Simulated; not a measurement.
# How long does CCSD(T) take for GaN2?

GaN2 has 3 atoms, and is taken here as neutral and with spin multiplicity 2. A run at the CCSD(T)/def2-TZVPPD level (128 basis functions) finished in 6.5 s, on 4 threads of an Arm Neoverse V2, building on an earlier run. Every run below took under ten seconds.

Neighbour distances: Ga–N 2.14 Å, N–N 1.20 Å. Single points, computed with an electronic-structure code. Settings: unrestricted. Each one ran with 4 threads of an Arm Neoverse V2.

| Method | Basis | Energy (hartree) | Correlation energy (hartree) | Wall time | Notes |
| --- | --- | --- | --- | --- | --- |
| PBE-D4 | def2-TZVPD (128 functions) | −2033.96968 | – | 1.0 s | no search from other starts; started from an earlier run |
| r²SCAN-D4 | def2-TZVPD (128 functions) | −2034.30123 | – | 2.4 s | no search from other starts; started from an earlier run |
| PBE0-D4 | def2-TZVPD (128 functions) | −2033.99281 | – | 1.6 s |  |
| CCSD(T) | def2-TZVPPD (128 functions) | −2032.77540 | −0.60861 | 6.5 s | 11 frozen orbitals; no search from other starts; started from an earlier run |

No ratio to PBE-D4/def2-TZVPD is drawn for r²SCAN-D4/def2-TZVPD, PBE0-D4/def2-TZVPD or CCSD(T)/def2-TZVPPD, because of different settings or a start from an earlier run.

The CCSD(T)/def2-TZVPPD run was launched with `dft run in.yaml --threads 4 --pin off --events-out ev --progress --plain --max-ram 3916MiB`.

Each time is the wall time of a single run on a host shared with other jobs, which makes it rough. The program was a development build of December 2026, and later builds may differ in speed. Unless noted, its times include a search for a lower state from other starts. Results belong to these settings; their convergence is not shown here.
